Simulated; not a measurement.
What PBEsol and HSE06 cost for NaTa24O60

The system is a supercell of composition NaTa24O60 with a charge of +1 per cell. A run at the HSE06 level (85 atoms, 1×1×1 k mesh) needed 21 s, on one NVIDIA H100 GPU and 4 threads of an AMD EPYC 7R13 (Zen 3), building on an earlier run. Every run below took under a minute.

Cell: 85 atoms, edges of 13.272, 13.272 and 10.709 Å, angles of 90°, 90° and 50.9°, 17.22 Å³ per atom. Single points with forces, computed with an electronic-structure code. Settings: a 1×1×1 k mesh; no spin polarisation. Each one ran with one NVIDIA H100 GPU and 4 threads of an AMD EPYC 7R13 (Zen 3).

Method  Basis                         Gap (eV)  Largest force (eV/Å)  Wall time  Notes
PBEsol  PAW (an earlier set), 420 eV  3.19      0.017                 6.0 s      started from an earlier run
r²SCAN  PAW (an earlier set), 500 eV  3.68      0.136                 9.2 s
HSE06   PAW (an earlier set), 420 eV  4.71      0.274                 21 s       started from an earlier run; also populations and analysis of states

No ratio to PBEsol is drawn for r²SCAN or HSE06, since the runs differ in settings. From PBEsol to HSE06 the gap goes from 3.19 to 4.71 eV.

Times are wall-clock times, each measured once on a shared host, where other jobs can slow it. Other jobs may have used the GPU too. The times of the program are those of a development build of December 2026. Gaps lie between the cell's highest filled and lowest empty level on the k mesh. Results belong to these settings; their convergence is not shown here.
